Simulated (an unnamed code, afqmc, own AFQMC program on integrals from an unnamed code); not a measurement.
# GeH2SCl2: results and run times by method

GeH2SCl2 (SMILES [SH][GeH]([Cl])[Cl]) has 6 atoms, and is taken here as neutral and with spin multiplicity 1.

Neighbour distances: Ge–Cl 2.13 to 2.14 Å, Ge–S 2.20 Å, Ge–H 1.53 Å, S–H 1.35 Å. Single points, run with the unnamed code.

| Method | Basis | Energy (hartree) | Correlation energy (hartree) | HOMO–LUMO gap (eV) | Dipole (D) | Wall time | Hardware | Notes |
| --- | --- | --- | --- | --- | --- | --- | --- | --- |
| LDA | def2-TZVPP (202 functions) | −3389.44310 | – | 4.55 | – | 2.3 s | 2 threads, AMD EPYC 7R13 (Zen 3) |  |
| revPBE-D4 | def2-TZVPP (202 functions) | −3396.56788 | – | 4.73 | – | 3.5 s | 2 threads, AMD EPYC 7R13 (Zen 3) |  |
| B97M-V | def2-TZVPP (202 functions) | −3396.22988 | – | 5.38 | – | 10 s | 2 threads, AMD EPYC 7R13 (Zen 3) |  |
| r²SCAN-D4 | def2-TZVPP (202 functions) | −3396.86198 | – | 5.25 | 2.02 | 7.0 s | 2 threads, AMD EPYC 7R13 (Zen 3) | also forces |
| HSE06-D4 | def2-TZVPP (202 functions) | −3396.23697 | – | 6.16 | – | 9.0 s | 2 threads, AMD EPYC 7R13 (Zen 3) |  |
| PBE0-D4 | def2-TZVPP (202 functions) | −3396.25929 | – | 6.93 | – | 6.5 s | 2 threads, AMD EPYC 7R13 (Zen 3) |  |
| r²SCAN0-D4 | def2-TZVPP (202 functions) | −3396.83284 | – | 7.28 | – | 9.5 s | 2 threads, AMD EPYC 7R13 (Zen 3) |  |
| PBE-QIDH | def2-TZVPP (202 functions) | −3395.67612 | – | – | – | 8.5 s | 2 threads, AMD EPYC 7R13 (Zen 3) | 24 frozen orbitals |
| RPA@PBE | def2-TZVPP (202 functions) | −3394.45819 | −1.30224 | – | – | 6.0 s | 2 threads, AMD EPYC 7R13 (Zen 3) | 24 frozen orbitals |
| CCSD(T) | def2-TZVPP (202 functions) | −3394.10926 | −0.88655 | – | – | 11 s | 1 × NVIDIA H100 + 2 threads, AMD EPYC 7R13 (Zen 3) | 24 frozen orbitals |
| CCSD(T) | def2-QZVPP (359 functions) | −3394.49198 | −1.19069 | – | – | 16 s | 1 × NVIDIA H100 + 2 threads, AMD EPYC 7R13 (Zen 3) | 24 frozen orbitals |

With matching settings and hardware, PBE0-D4/def2-TZVPP took about 0.65 times as long as B97M-V/def2-TZVPP, PBE-QIDH/def2-TZVPP about 0.85 times and RPA@PBE/def2-TZVPP about 0.60 times. A ratio under one can come from fewer iterations or a quieter host. No ratio to B97M-V/def2-TZVPP is drawn for the other higher levels, because of different hardware or settings or possibly different loads on the hosts.

Another geometry was used too. Neighbour distances: Ge–Cl 2.14 to 2.15 Å, Ge–S 2.20 Å, Ge–H 1.53 Å, S–H 1.35 Å. Single point, computed with afqmc (an in-house AFQMC program). Settings: def2-TZVP (171 functions); 26 correlated electrons; integrals made beforehand. AFQMC/CISD (phaseless, with the CISD trial state; statistical error 0.45 millihartree) result: energy −3393.96527 hartree.

The AFQMC/CISD/def2-TZVP run was launched with `afqmc ham --method phaseless --trial cisd --walkers 1000 --populations 20 --least-time 60 --time-step 0.005 --steps-per-block 50 --equilibration-blocks 28 --max-blocks 4000 --target-error 0.0003 --factor-cut 1e-05 --seed 4362 --release-times 0.21,0.42,0.63,0.9 --release-step 0.03 --release-every 5 --taylor-order 6`.

Each time is the wall time of a single run on a shared host, where other jobs can slow it. Other jobs may have used the GPU too. The times of the unnamed code are those of a development build of December 2026. Unless noted, its times include a search for a lower state from other starts. Results belong to these settings; their convergence is not shown here.
